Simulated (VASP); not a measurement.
# ZrF3: results and run times by method

The system is a crystal of composition ZrF3. A run at the HSE06 level (8 atoms, 3×3×3 k mesh) took 70 min in VASP, with 1 MPI rank on an Intel Xeon Platinum 8259CL (Cascade Lake).

Cell: 8 atoms, space group R-3c, edges of 5.148, 5.148 and 5.490 Å, angles of 62°, 118° and 120°, 13.24 Å³ per atom. Single points with forces and stress, computed with VASP 6.6.1. Settings: plane waves to 520 eV with PAW (F, Zr_sv); no spin polarisation. Each run used 1 MPI rank on an Intel Xeon Platinum 8259CL (Cascade Lake).
- PBE (8×8×8 mesh): 4.8 min; no gap, pressure 43.0 GPa, largest force 1.449 eV/Å
- HSE06 (3×3×3 mesh; PRECFOCK = Fast): 70 min; no gap, pressure 40.6 GPa, largest force 1.444 eV/Å

No ratio is drawn from the two times, since the runs differ in settings. The forces show that the atoms are well away from equilibrium. The time of HSE06 includes a first step with PBE, which took 29 s.

Each step of the HSE06 run was launched with `mpirun -np 1 vasp_std > vasp.out`.

Times are wall-clock times, each measured once on a host shared with other jobs, which makes it rough. The 3×3×3 mesh is coarse, and a denser one would cost more. Results belong to these settings; their convergence is not shown here.
